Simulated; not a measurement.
# What PBE and HSE06 cost for UO2F2

The system is a crystal of composition UO2F2. A run at the HSE06 level (5 atoms, 6×6×6 k mesh) took 64 s, on 4 threads of an Arm Neoverse V2.

Cell: 5 atoms, space group R-3m, edges of 6.682 Å, angles of 37.1°, 19.50 Å³ per atom. Single points with forces, stress, populations and fields on a grid, run with an electronic-structure code. Settings: a 6×6×6 k mesh; no spin polarisation. Each run used 4 threads of an Arm Neoverse V2.
- PBE (plane waves to 420 eV with PAW; also bands on a path, DOS and Bader charges): 14 s; gap 2.27 eV, pressure −0.1 GPa, largest force 0.002 eV/Å
- r²SCAN (plane waves to 500 eV with PAW): 11 s; gap 2.66 eV, pressure −3.2 GPa, largest force 0.828 eV/Å
- HSE06 (plane waves to 420 eV with PAW): 64 s; gap 4.96 eV, pressure −5.1 GPa, largest force 1.909 eV/Å

No ratio to PBE is drawn for r²SCAN or HSE06, since the runs differ in settings. The gap is 2.69 eV wider with HSE06 than with PBE.

The HSE06 run was launched with `dft run input.yaml --threads 4 --pin off --max-ram 6144MiB --backend cpu --events-out ev --progress --plain --runs-dir out`.

Times are wall-clock times, each measured once on a shared host, where other jobs can slow it. The times of the program are those of a development build of December 2026. Gaps are read on the k mesh, which can miss the band edges. The results hold for the settings shown, and need not be converged.
